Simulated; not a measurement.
# How long does CCSD(T) take for C2H6BN?

C2H6BN has 10 atoms, and is taken here as neutral and with spin multiplicity 1. A run at the CCSD(T)/def2-TZVPP level (208 basis functions) took 72 s, on 2 threads of an Intel Xeon Platinum 8375C (Ice Lake).

Neighbour distances include: C–C 1.32 Å, B–N 1.23 Å, N–H 0.99 Å, C–H 1.08 Å. No bond of normal length joins C2H4 and BNH2, which come within 3.09 Å. Single points, run with an electronic-structure code. Settings: def2-TZVPP (208 functions). Each one ran with 2 threads of an Intel Xeon Platinum 8375C (Ice Lake).
- PBE-D4: 2.8 s; energy −159.23054 hartree
- r²SCAN-D4: 4.3 s; energy −159.34743 hartree
- B3LYP-D4: 3.9 s; energy −159.47627 hartree
- PBE0-D4: 3.6 s; energy −159.24717 hartree, HOMO–LUMO gap 7.93 eV
- ωB97M-V: 11 s; energy −159.37149 hartree
- CCSD(T) (4 frozen orbitals): 72 s; energy −159.10013 hartree, correlation energy −0.70466 hartree

With matching settings and hardware, r²SCAN-D4 took about 1.5 times as long as PBE-D4, ωB97M-V about 3.7 times and CCSD(T) about 25 times.

The CCSD(T) run was launched with `dft run in.yaml --threads 2 --pin off --events-out ev --progress --plain --max-ram 4352MiB`.

Each time is the wall time of a single run on a shared host, where other jobs can slow it. The times of the program are those of a development build of December 2026. Unless noted, its times include a search for a lower state from other starts. The results hold for the settings shown, and need not be converged.
